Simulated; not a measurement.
# The cost of calculations on SiC

The system is a periodic cell of composition SiC. A run at the HSE06 level (96 atoms, 1×1×1 shifted k mesh) needed 30 s, on one NVIDIA GB300 GPU and 8 threads of an Arm Neoverse V2.

Cell: 96 atoms, space group P1, edges of 9.234, 10.663 and 10.076 Å, angles of 90°, 10.33 Å³ per atom. Single points with forces, populations and analysis of states, computed with an electronic-structure code. Settings: plane waves to 420 eV with PAW; a 1×1×1 shifted k mesh; no spin polarisation; symmetry off. Each one ran with one NVIDIA GB300 GPU and 8 threads of an Arm Neoverse V2.
- PBEsol (also stress): 4.8 s; gap 1.89 eV, largest force 9.589 eV/Å
- HSE06: 30 s; largest force 9.964 eV/Å

No ratio is drawn from the two times, since the runs differ in settings. At one k point in this cell, the results of HSE06 may be off. The forces show that the atoms are well away from equilibrium.

The HSE06 run was launched with `dft run in.yaml --threads 8 --pin off --max-ram 118750MiB --runs-dir r --events-out ev --progress --plain --backend cuda --devices 0,`.

Times are wall-clock times, each measured once on a host shared with other jobs, which makes it rough. Other jobs may have used the GPU too. The program was a development build of December 2026, and later builds may differ in speed. Gaps are read on the k mesh, which can miss the band edges. The results hold for the settings shown, and need not be converged.
